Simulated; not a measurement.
What PBE and CCSD(T) cost for CKO2

CKO2 has 4 atoms, and is taken here with a charge of +1 and with spin multiplicity 1. A run at the CCSD(T)/def2-TZVPPD level (153 basis functions) needed 24 s, on 2 threads of an Arm Neoverse V1.

Neighbour distances: K–O 2.69 Å, C–O 1.14 to 1.17 Å. Single points, computed with an electronic-structure code. Each run used 2 threads of an Arm Neoverse V1.

Method     Basis                        Energy (hartree)  Correlation energy (hartree)  HOMO–LUMO gap (eV)  Wall time  Notes
PBE-D4     def2-TZVPPD (153 functions)  −788.02240        –                             –                   1.8 s
revPBE-D4  def2-TZVPPD (153 functions)  −788.28803        –                             –                   1.9 s
B97M-V     def2-TZVPPD (153 functions)  −788.23880        –                             –                   7.5 s
r²SCAN-D4  def2-TZVPPD (153 functions)  −788.30859        –                             –                   3.5 s
HF         STO-3G (28 functions)        −778.10396        –                             –                   0.10 s
B3LYP-D4   def2-TZVPPD (153 functions)  −788.44753        –                             –                   2.6 s
PBE0-D4    def2-TZVPPD (153 functions)  −788.06064        –                             9.78                2.6 s
ωB97M-V    def2-TZVPPD (153 functions)  −788.36289        –                             –                   8.0 s
B2PLYP     def2-TZVPPD (153 functions)  −788.16748        –                             –                   3.9 s      8 frozen orbitals
MP2        def2-QZVPPD (265 functions)  −787.59964        −0.84396                      –                   6.5 s      8 frozen orbitals
CCSD(T)    def2-TZVPPD (153 functions)  −787.52190        −0.78508                      –                   24 s       8 frozen orbitals

At the same numerical settings on the same kind of machine, ωB97M-V/def2-TZVPPD took about 4.6 times as long as PBE-D4/def2-TZVPPD, B2PLYP/def2-TZVPPD about 2.2 times and CCSD(T)/def2-TZVPPD about 14 times. No ratio to PBE-D4/def2-TZVPPD is drawn for MP2/def2-QZVPPD, since the runs differ in settings.

The CCSD(T)/def2-TZVPPD run was launched with:
    dft run in.yaml --threads 2 --pin off --events-out ev --progress --plain --max-ram 5222MiB

Each time is the wall time of a single run on a shared host, where other jobs can slow it. The program was a development build of December 2026, and later builds may differ in speed. Unless noted, its times include a search for a lower state from other starts. Results belong to these settings; their convergence is not shown here.
